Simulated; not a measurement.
What PBE and CCSD(T) cost for OF

OF has 2 atoms, and is taken here with a charge of +1 and with spin multiplicity 1. A run at the CCSD(T)/def2-QZVPP level (114 basis functions) finished in 4.2 s, on 1 thread of an Intel Xeon 6975P-C (Granite Rapids). Every run below took under five minutes.

Neighbour distances: O–F 1.21 Å. The geometry need not be a minimum. Single points, run with an electronic-structure code.

Method          Basis                       Energy (hartree)  Correlation energy (hartree)  Wall time  Hardware                                       Notes
PBE             cc-pVTZ (60 functions)      −174.30557        –                             7.5 s      1 thread, AMD EPYC                             unrestricted
r²SCAN          cc-pVTZ (60 functions)      −174.38833        –                             11 s       1 thread, AMD EPYC                             unrestricted; also forces
HF              cc-pVTZ (60 functions)      −173.72272        –                             1.3 s      1 thread, AMD EPYC                             unrestricted
B3LYP           cc-pVTZ (60 functions)      −174.45247        –                             3.9 s      1 thread, AMD EPYC                             unrestricted
CAM-B3LYP       cc-pVTZ (60 functions)      −174.40606        –                             4.5 s      1 thread, AMD EPYC                             unrestricted
HSE06           cc-pVTZ (60 functions)      −174.28078        –                             4.9 s      1 thread, AMD EPYC                             unrestricted
B2PLYP          cc-pVTZ (60 functions)      −174.35823        –                             5.5 s      1 thread, AMD EPYC                             2 frozen orbitals; unrestricted
MP2             cc-pVTZ (60 functions)      −174.10973        −0.46638                      1.6 s      1 thread, AMD EPYC                             2 frozen orbitals
RPA@PBE         cc-pVTZ (60 functions)      −174.38245        −0.69857                      7.5 s      1 thread, AMD EPYC                             2 frozen orbitals; unrestricted
MRCISD+Q(12,6)  6-31G (18 functions)        −173.76584        –                             0.69 s     1 thread, Arm Neoverse V1
CCSD(T)         cc-pVTZ (60 functions)      −174.14475        −0.50140                      6.5 s      1 thread, AMD EPYC                             2 frozen orbitals
CCSD(T)         def2-QZVPP (114 functions)  −174.19512        −0.53374                      4.2 s      1 thread, Intel Xeon 6975P-C (Granite Rapids)  2 frozen orbitals
full CI         6-31G (18 functions)        −173.77738        –                             2.9 min    1 thread, Arm Neoverse V1                      2 frozen orbitals

No ratio to PBE/cc-pVTZ is drawn for the higher levels, because of different hardware or settings or searches for a lower state. ⟨S²⟩ of the unrestricted determinant reaches 1.01, against 0.00 for a pure spin state. MP2/cc-pVTZ gives 93 % of the correlation energy of CCSD(T)/cc-pVTZ. A busy host probably lengthened the run of PBE/cc-pVTZ.

The CCSD(T)/def2-QZVPP run was launched with:
    dft run in.yaml --threads 1 --pin off --events-out ev --progress --plain --max-ram 2393MiB

Each time is the wall time of a single run on a shared host, where other jobs can slow it. The program was a development build of December 2026, and later builds may differ in speed. Unless noted, its times include a search for a lower state from other starts. The results hold for the settings shown, and need not be converged.
